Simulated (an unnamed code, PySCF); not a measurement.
The cost of calculations on CH6BGaO2

CH6BGaO2 has 11 atoms, and is taken here as neutral and with spin multiplicity 1. A run at the CCSD(T)/def2-TZVPP level (256 basis functions) finished in 4.8 min in the unnamed code, on 4 threads of an Arm Neoverse V1.

Neighbour distances include: Ga–O 1.89 to 2.19 Å, Ga–B 2.46 Å, C–O 1.41 Å, B–O 1.32 to 1.41 Å. Single points, computed with the unnamed code. Each run used 4 threads of an Arm Neoverse V1.

Method     Basis                       Energy (hartree)  Correlation energy (hartree)  HOMO–LUMO gap (eV)  Dipole (D)  Wall time  Notes
BLYP-D4    def2-TZVPP (256 functions)  −2142.08475       –                             5.68                –           2.7 s
revPBE-D4  def2-TZVPP (256 functions)  −2141.86713       –                             5.79                –           2.8 s
B97M-V     def2-TZVPP (256 functions)  −2141.66323       –                             6.23                –           13 s
r²SCAN-D4  def2-TZVPP (256 functions)  −2141.93817       –                             6.40                3.06        6.5 s      also forces
HSE06-D4   def2-TZVPP (256 functions)  −2141.55271       –                             7.10                –           4.2 s
PBE0-D4    def2-TZVPP (256 functions)  −2141.56494       –                             7.87                –           3.9 s
ωB97X-V    def2-TZVPP (256 functions)  −2141.81894       –                             12.21               –           9.5 s
PBE-QIDH   def2-TZVPP (256 functions)  −2141.19684       –                             –                   –           7.5 s      13 frozen orbitals
MP2        def2-QZVPP (497 functions)  −2140.55640       −1.28008                      –                   –           32 s       13 frozen orbitals
RPA@PBE    def2-TZVPP (256 functions)  −2140.70875       −1.56416                      –                   –           7.0 s      13 frozen orbitals
CCSD(T)    def2-TZVPP (256 functions)  −2140.26632       −1.04116                      –                   –           4.8 min    13 frozen orbitals

On like hardware and at like settings, PBE-QIDH/def2-TZVPP took about 2.8 times as long as BLYP-D4/def2-TZVPP, RPA@PBE/def2-TZVPP about 2.6 times and CCSD(T)/def2-TZVPP about 110 times. No ratio to BLYP-D4/def2-TZVPP is drawn for r²SCAN-D4/def2-TZVPP or MP2/def2-QZVPP, since the runs differ in settings.

Another geometry was used too. Neighbour distances include: Ga–O 1.86 to 2.17 Å, Ga–B 2.43 Å, C–O 1.42 Å, B–O 1.32 to 1.42 Å. Single points with forces, computed with PySCF 2.14.0. Each run used 1 thread of an Arm Neoverse V1.

Method  Basis                     Energy (hartree)  HOMO–LUMO gap (eV)  Dipole (D)
BP86    cc-pVDZ (113 functions)   −2142.19438       5.80                2.97
HF      def2-SVP (118 functions)  −2138.72119       14.02               3.47
PBE0    def2-SVP (118 functions)  −2141.05964       7.94                3.17

The CCSD(T)/def2-TZVPP run was launched with:
    dft run in.yaml --threads 4 --pin off --events-out ev --progress --plain --max-ram 10444MiB

Each time is the wall time of a single run on a shared host, where other jobs can slow it. The unnamed code was a development build of December 2026, and later builds may differ in speed. Unless noted, its times include a search for a lower state from other starts. Results belong to these settings; their convergence is not shown here.
